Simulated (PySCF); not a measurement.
# C5H8FNO at 2 levels of theory: results, times and hardware

C5H8FNO (SMILES COC(C)C(F)C#N) has 16 atoms, and is taken here as neutral and with spin multiplicity 1. An NMR calculation at the PBE0/pcSseg-1 level (176 basis functions) finished in 20 s in PySCF, on 1 thread of an Arm Neoverse V2. Every run below took under a minute.

Neighbour distances include: C–F 1.38 Å, C–O 1.41 Å, C–N 1.14 Å, C–C 1.45 to 1.54 Å. NMR calculations, run with PySCF 2.14.0 (with in-house routines). Settings: pcSseg-1 (176 functions); density fitting. Each one ran with 1 thread of an Arm Neoverse V2.

| Method | Mean C shielding (ppm) | Mean H shielding (ppm) | HOMO–LUMO gap (eV) | Wall time | Notes |
| --- | --- | --- | --- | --- | --- |
| OPBE | 115.5 | 28.52 | 4.84 | 17 s | continuum solvent, methanol |
| PBE0 | 113.5 | 28.78 | 7.86 | 20 s |  |

No cost ratio is given, since the runs differ in settings.

Each time is the wall time of a single run on a shared host, where other jobs can slow it. Results belong to these settings; their convergence is not shown here.
